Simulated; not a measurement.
# The cost of calculations on RuSiH2

RuSiH2 has 4 atoms, and is taken here with a charge of +1 and with spin multiplicity 4, which need not be its ground state. A run at the CCSDT(Q)/def2-SVP level (59 basis functions) needed 2.7 min, on 1 thread of an Arm Neoverse V2.

Neighbour distances: Ru–Si 2.17 Å, Si–H 1.50 Å. Single points, computed with an electronic-structure code. Settings: def2-SVP (59 functions); unrestricted; core potential. Hardware for each run: 1 thread of an Arm Neoverse V2.

| Method | Energy (hartree) | Correlation energy (hartree) | Wall time | Notes |
| --- | --- | --- | --- | --- |
| PBE | −384.99933 | – | 19 s |  |
| revPBE | −385.13700 | – | 20 s |  |
| r²SCAN | −385.14450 | – | 34 s | also forces |
| HF | −383.83675 | – | 5.5 s |  |
| B3LYP | −385.18293 | – | 16 s |  |
| PBE0 | −384.99633 | – | 11 s | also forces |
| r²SCAN0 | −385.09439 | – | 24 s |  |
| B2PLYP | −384.79366 | – | 22 s | 9 frozen orbitals |
| RPA@PBE | −384.22886 | −0.43379 | 22 s | 9 frozen orbitals |
| CCSD(T) | −384.10564 | −0.26889 | 52 s | 9 frozen orbitals; also forces |
| CCSDT(Q) | −384.10820 | −0.27145 | 2.7 min | 9 frozen orbitals |

No ratio to PBE is drawn for the higher levels, because of different settings or searches for a lower state. CCSDT(Q) lies 2.56 millihartree below CCSD(T).

Another geometry was used too. Neighbour distances: Ru–Si 2.21 Å, Si–H 1.49 Å. Single points, computed with an electronic-structure code. Settings: unrestricted; core potential.

| Method | Basis | Energy (hartree) | Correlation energy (hartree) | Wall time | Hardware | Notes |
| --- | --- | --- | --- | --- | --- | --- |
| PBE | def2-SVP (59 functions) | −385.00142 | – | 23 s | 1 thread, Arm Neoverse V1 |  |
| r²SCAN | def2-TZVPP (126 functions) | −385.27506 | – | 18 s | 1 × NVIDIA H100 + 2 threads, AMD EPYC 7R13 (Zen 3) | also forces |
| PBE0 | def2-TZVPP (126 functions) | −385.12759 | – | 9.0 s | 1 × NVIDIA H100 + 2 threads, AMD EPYC 7R13 (Zen 3) | also forces |
| B2PLYP | def2-TZVPP (126 functions) | −384.95349 | – | 23 s | 1 × NVIDIA H100 + 2 threads, AMD EPYC 7R13 (Zen 3) | 9 frozen orbitals |
| RPA@PBE | def2-TZVPP (126 functions) | −384.49309 | −0.57242 | 31 s | 1 × NVIDIA H100 + 2 threads, AMD EPYC 7R13 (Zen 3) | 9 frozen orbitals |

No ratio to PBE/def2-SVP is drawn for the higher levels, since the runs differ in hardware and settings.

The CCSDT(Q)/def2-SVP run was launched with `dft run in.yaml --threads 1 --pin off --events-out ev --progress --plain --max-ram 2393MiB`.

Each time is the wall time of a single run on a shared host, where other jobs can slow it. Other jobs may have used the GPU too. The times of the program are those of a development build of December 2026. Unless noted, its times include a search for a lower state from other starts. The results hold for the settings shown, and need not be converged.
